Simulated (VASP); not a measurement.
# What PBE and r²SCAN cost for Nb2AlB5

The system is a crystal of composition Nb2AlB5. A run at the r²SCAN level (8 atoms, 12×12×4 k mesh) took 7.9 min in VASP, with 1 MPI rank on an AMD EPYC (Zen 5).

Cell: 8 atoms, space group P3m1, edges of 3.109, 3.109 and 9.460 Å, angles of 90°, 90° and 120°, 9.90 Å³ per atom. Single points with forces and stress, run with VASP 6.6.1. Settings: a 12×12×4 k mesh; no spin polarisation.
- PBE (plane waves to 500 eV with PAW (Al, B, Nb_sv)): 89 s with 1 MPI rank on an Intel Xeon; no gap, pressure −0.2 GPa, largest force 0.017 eV/Å
- r²SCAN (plane waves to 550 eV with PAW (Al, B, Nb_sv)): 7.9 min with 1 MPI rank on an AMD EPYC (Zen 5); no gap, pressure −1.6 GPa, largest force 0.090 eV/Å

No ratio is drawn from the two times, since the runs differ in hardware and settings. The time of r²SCAN includes a first step with PBE, which took 2.1 min.

Each step of the r²SCAN run was launched with `mpirun -np 1 vasp_std > vasp.out`.

Each time is the wall time of a single run on a host shared with other jobs, which makes it rough. Results belong to these settings; their convergence is not shown here.
